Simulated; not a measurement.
# C2H7AlS2 at 11 levels of theory: results, times and hardware

C2H7AlS2 (SMILES C[CH2][Al]([SH])[SH]) has 12 atoms, and is taken here as neutral and with spin multiplicity 1. A run at the CCSD(T)/def2-TZVPP level (286 basis functions) needed 3.9 min, on 4 threads of an Arm Neoverse V2.

Neighbour distances include: Al–S 2.19 Å, Al–C 1.95 Å, C–C 1.53 Å, S–H 1.34 Å. Single points, computed with an electronic-structure code. Each run used 4 threads of an Arm Neoverse V2.

| Method | Basis | Energy (hartree) | Correlation energy (hartree) | HOMO–LUMO gap (eV) | Dipole (D) | Wall time | Notes |
| --- | --- | --- | --- | --- | --- | --- | --- |
| LDA | def2-TZVPP (286 functions) | −1114.83697 | – | 4.84 | – | 1.8 s |  |
| revPBE-D4 | def2-TZVPP (286 functions) | −1119.20639 | – | 5.02 | – | 3.0 s |  |
| B97M-V | def2-TZVPP (286 functions) | −1119.14755 | – | 5.54 | – | 12 s |  |
| r²SCAN-D4 | def2-TZVPP (286 functions) | −1119.27601 | – | 5.55 | 2.81 | 6.5 s | also forces |
| BHLYP-D4 | def2-TZVPP (286 functions) | −1119.36257 | – | 8.75 | – | 4.8 s |  |
| HSE06-D4 | def2-TZVPP (286 functions) | −1118.89462 | – | 6.13 | – | 5.0 s |  |
| PBE0-D4 | def2-TZVPP (286 functions) | −1118.92114 | – | 6.90 | – | 4.9 s |  |
| PBE-QIDH | def2-TZVPP (286 functions) | −1118.64401 | – | – | – | 8.0 s | 17 frozen orbitals |
| MP2 | def2-QZVPP (534 functions) | −1117.83596 | −0.84471 | – | – | 39 s | 17 frozen orbitals |
| RPA@PBE | def2-TZVPP (286 functions) | −1118.25225 | −1.35124 | – | – | 7.5 s | 17 frozen orbitals |
| CCSD(T) | def2-TZVPP (286 functions) | −1117.84483 | −0.88655 | – | – | 3.9 min | 17 frozen orbitals |

At the same numerical settings on the same kind of machine, PBE-QIDH/def2-TZVPP took about 4.6 times as long as LDA/def2-TZVPP, RPA@PBE/def2-TZVPP about 4.3 times and CCSD(T)/def2-TZVPP about 130 times. No ratio to LDA/def2-TZVPP is drawn for r²SCAN-D4/def2-TZVPP or MP2/def2-QZVPP, since the runs differ in settings.

The CCSD(T)/def2-TZVPP run was launched with `dft run in.yaml --threads 4 --pin off --events-out ev --progress --plain --max-ram 10444MiB`.

Each time is the wall time of a single run on a shared host, where other jobs can slow it. The program was a development build of December 2026, and later builds may differ in speed. Unless noted, its times include a search for a lower state from other starts. Results belong to these settings; their convergence is not shown here.
